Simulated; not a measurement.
# What PBE and r²SCAN cost for MgO8Cl2

The system is a periodic cell of composition MgO8Cl2. A run at the r²SCAN level (22 atoms, 6×3×4 k mesh) took 1.9 min, on 2 threads of an Intel Xeon at 2.5 GHz (Skylake/Cascade Lake). Every run below took under five minutes.

Starting cell: 22 atoms, space group P2_1/c, edges of 4.946, 8.547 and 8.101 Å, angles of 90°, 119° and 90°, 13.62 Å³ per atom. Relaxation of cell and atoms, computed with an electronic-structure code. Settings: plane waves to 420 eV with PAW; a 6×4×4 k mesh; no spin polarisation. PBE took 4.7 min on 4 threads of an Arm Neoverse V1. Result: relaxed volume 13.83 Å³/atom, gap 5.29 eV.

Another cell: 22 atoms, space group P2_1/c, edges of 4.857, 8.417 and 7.873 Å, angles of 90°, 118.8° and 90°, 12.82 Å³ per atom. Single point with forces, stress, populations, fields on a grid and field gradients, computed with an electronic-structure code. Settings: plane waves to 500 eV with PAW; a 6×3×4 k mesh; no spin polarisation. r²SCAN took 1.9 min on 2 threads of an Intel Xeon at 2.5 GHz (Skylake/Cascade Lake). Result: gap 6.29 eV, pressure −2.8 GPa, largest force 0.823 eV/Å.

The forces show that the atoms are well away from equilibrium.

The r²SCAN run was launched with `dft run input.yaml --threads 2 --pin off --max-ram 5120MiB --backend cpu --events-out ev --progress --plain --runs-dir out`.

Each time is the wall time of a single run on a host shared with other jobs, which makes it rough. The times of the program are those of a development build of December 2026. Gaps are read on the k mesh, which can miss the band edges. The results hold for the settings shown, and need not be converged.
